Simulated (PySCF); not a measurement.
# What PBE and BHandHLYP cost for C4H4F2Si

C4H4F2Si (SMILES FC1=C[SiH2]C=C1F) has 11 atoms, and is taken here as neutral and with spin multiplicity 1. An NMR calculation at the BHandHLYP/pcSseg-1 level (146 basis functions) finished in 13 s in PySCF, on 1 thread of an Arm Neoverse V1. Every run below took under a minute.

Neighbour distances include: Si–C 1.87 Å, C–F 1.32 Å, C–C 1.34 to 1.49 Å, Si–H 1.49 Å. NMR calculations, run with PySCF 2.14.0 (with in-house routines). Settings: pcSseg-1 (146 functions); density fitting. Each run used 1 thread of an Arm Neoverse V1.
- B97-D: 19 s; mean C shielding 51.5 ppm, mean H shielding 26.70 ppm, HOMO–LUMO gap 3.54 eV
- PBE: 19 s; mean C shielding 48.3 ppm, mean H shielding 26.33 ppm, HOMO–LUMO gap 3.51 eV
- BHandHLYP: 13 s; mean C shielding 48.1 ppm, mean H shielding 26.62 ppm, HOMO–LUMO gap 7.43 eV
- mPW1PW91: 13 s; mean C shielding 49.5 ppm, mean H shielding 26.44 ppm, HOMO–LUMO gap 5.48 eV
- ωB97X-D: 17 s; mean C shielding 49.6 ppm, mean H shielding 26.50 ppm, HOMO–LUMO gap 9.07 eV

At the same numerical settings on the same kind of machine, ωB97X-D took about 0.88 times as long as PBE. A ratio under one can come from fewer iterations or a quieter host.

Each time is the wall time of a single run on a shared host, where other jobs can slow it. Results belong to these settings; their convergence is not shown here.
